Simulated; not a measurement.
Timings for MgSi2NH6Cl: revPBE0 and PBE0

MgSi2NH6Cl has 11 atoms, and is taken here with a charge of −1 and with spin multiplicity 2. A run at the PBE0/def2-TZVPD level (258 basis functions) finished in 15 s, on 2 threads of an Intel Xeon Platinum 8375C (Ice Lake). Every run below took under a minute.

Neighbour distances include: Mg–Cl 2.20 Å, Mg–Si 3.13 to 3.14 Å, Si–N 1.73 Å, Mg–N 1.92 Å. Single point, run with an electronic-structure code. Settings: def2-TZVPD (258 functions); unrestricted; no search from other starts. PBE0 took 15 s on 2 threads of an Intel Xeon Platinum 8375C (Ice Lake). Result: energy −1297.26779 hartree.

Another geometry was used too. Neighbour distances include: Mg–Cl 2.17 Å, Mg–Si 3.08 to 3.09 Å, Si–N 1.71 Å, Mg–N 1.91 Å. Single point, run with an electronic-structure code. Settings: aug-cc-pVTZ (384 functions); unrestricted. revPBE0 took 48 s on 4 threads of an Arm Neoverse V2. Result: energy −1297.59578 hartree.

The PBE0/def2-TZVPD run was launched with:
    dft run input.yaml --threads 2 --pin off --max-ram 5220MiB --events-out events.jsonl --progress --plain --runs-dir runs

Each time is the wall time of a single run on a host shared with other jobs, which makes it rough. The times of the program are those of a development build of December 2026. Unless noted, its times include a search for a lower state from other starts. The results hold for the settings shown, and need not be converged.
